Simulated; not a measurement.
# CH6ClGeNO: results and run times by method

CH6ClGeNO (SMILES C[O][GeH]([NH2])[Cl]) has 11 atoms, and is taken here as neutral and with spin multiplicity 1. A run at the CCSD(T)/def2-TZVPP level (267 basis functions) took 7.0 s, on one NVIDIA H100 GPU and 2 threads of an AMD EPYC 7R13 (Zen 3). Every run below took under a minute.

Neighbour distances include: Ge–Cl 2.15 Å, Ge–O 1.76 Å, Ge–N 1.82 Å, C–O 1.41 Å. Single points, computed with an electronic-structure code.

| Method | Basis | Energy (hartree) | Correlation energy (hartree) | HOMO–LUMO gap (eV) | Dipole (D) | Wall time | Hardware | Notes |
| --- | --- | --- | --- | --- | --- | --- | --- | --- |
| BLYP-D4 | def2-TZVPP (267 functions) | −2709.07007 | – | 5.66 | – | 3.2 s | 2 threads, AMD EPYC 7R13 (Zen 3) |  |
| revPBE-D4 | def2-TZVPP (267 functions) | −2708.77833 | – | 5.79 | – | 3.9 s | 2 threads, AMD EPYC 7R13 (Zen 3) |  |
| B97M-V | def2-TZVPP (267 functions) | −2708.52041 | – | 6.50 | – | 15 s | 2 threads, AMD EPYC 7R13 (Zen 3) |  |
| r²SCAN-D4 | def2-TZVPP (267 functions) | −2708.92975 | – | 6.46 | 2.61 | 8.0 s | 2 threads, AMD EPYC 7R13 (Zen 3) | also forces |
| HF | cc-pVTZ (251 functions) | −2705.74712 | – | – | – | 20 s | 2 threads, AMD EPYC 7R13 (Zen 3) |  |
| HSE06-D4 | def2-TZVPP (267 functions) | −2708.44205 | – | 7.49 | – | 6.5 s | 2 threads, AMD EPYC 7R13 (Zen 3) |  |
| PBE0-D4 | def2-TZVPP (267 functions) | −2708.45827 | – | 8.27 | – | 6.0 s | 2 threads, AMD EPYC 7R13 (Zen 3) |  |
| r²SCAN0-D4 | def2-TZVPP (267 functions) | −2708.88571 | – | 8.75 | – | 9.0 s | 2 threads, AMD EPYC 7R13 (Zen 3) |  |
| PBE-QIDH | def2-TZVPP (267 functions) | −2708.02293 | – | – | – | 10 s | 2 threads, AMD EPYC 7R13 (Zen 3) | 17 frozen orbitals |
| MP2 | def2-QZVPP (510 functions) | −2707.16946 | −1.39802 | – | – | 8.5 s | 1 × NVIDIA H100 + 2 threads, AMD EPYC 7R13 (Zen 3) | 17 frozen orbitals |
| RPA@PBE | def2-TZVPP (267 functions) | −2707.33180 | −1.69963 | – | – | 8.5 s | 2 threads, AMD EPYC 7R13 (Zen 3) | 17 frozen orbitals |
| CCSD(T) | def2-TZVPP (267 functions) | −2706.85680 | −1.14859 | – | – | 7.0 s | 1 × NVIDIA H100 + 2 threads, AMD EPYC 7R13 (Zen 3) | 17 frozen orbitals |

With matching settings and hardware, HSE06-D4/def2-TZVPP took about 2.0 times as long as BLYP-D4/def2-TZVPP, PBE-QIDH/def2-TZVPP about 3.1 times and RPA@PBE/def2-TZVPP about 2.6 times. No ratio to BLYP-D4/def2-TZVPP is drawn for some of the others, because of different hardware or settings or possibly different loads on the hosts.

The CCSD(T)/def2-TZVPP run was launched with `dft run in.yaml --threads 2 --pin off --events-out ev --progress --plain --max-ram 32768MiB --backend cuda --devices 0, --max-vram 18GiB`.

Times are wall-clock times, each measured once on a shared host, where other jobs can slow it. Other jobs may have used the GPU too. The program was a development build of December 2026, and later builds may differ in speed. Unless noted, its times include a search for a lower state from other starts. The results hold for the settings shown, and need not be converged.
